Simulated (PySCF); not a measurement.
Timings for C5H7NO2Se: WP04 and PBE0

C5H7NO2Se (SMILES COCc1cn[se]c1O) has 16 atoms, and is taken here as neutral and with spin multiplicity 1. A run at the PBE0/def2-SVP level (179 basis functions) finished in 14 s in PySCF, on 1 thread of an Arm Neoverse V1. Every run below took under a minute.

Neighbour distances include: N–Se 1.79 Å, C–Se 1.86 Å, C–O 1.34 to 1.41 Å, C–N 1.30 Å. NMR calculation, computed with PySCF 2.14.0 (with in-house routines). Settings: pcSseg-1 (212 functions); density fitting; continuum solvent, acetonitrile. WP04 took 36 s on 1 thread of an Arm Neoverse V1. Result: mean C shielding 49.7 ppm, mean H shielding 26.56 ppm, HOMO–LUMO gap 5.10 eV.

The geometry is the same as above. Single point, computed with PySCF 2.14.0 (with in-house routines). Settings: def2-SVP (179 functions); density fitting; continuum solvent, acetonitrile. PBE0 took 14 s on 1 thread of an Arm Neoverse V1. Result: energy −2800.14654 hartree, HOMO–LUMO gap 6.15 eV, dipole 5.96 D.

Each time is the wall time of a single run on a shared host, where other jobs can slow it. Results belong to these settings; their convergence is not shown here.
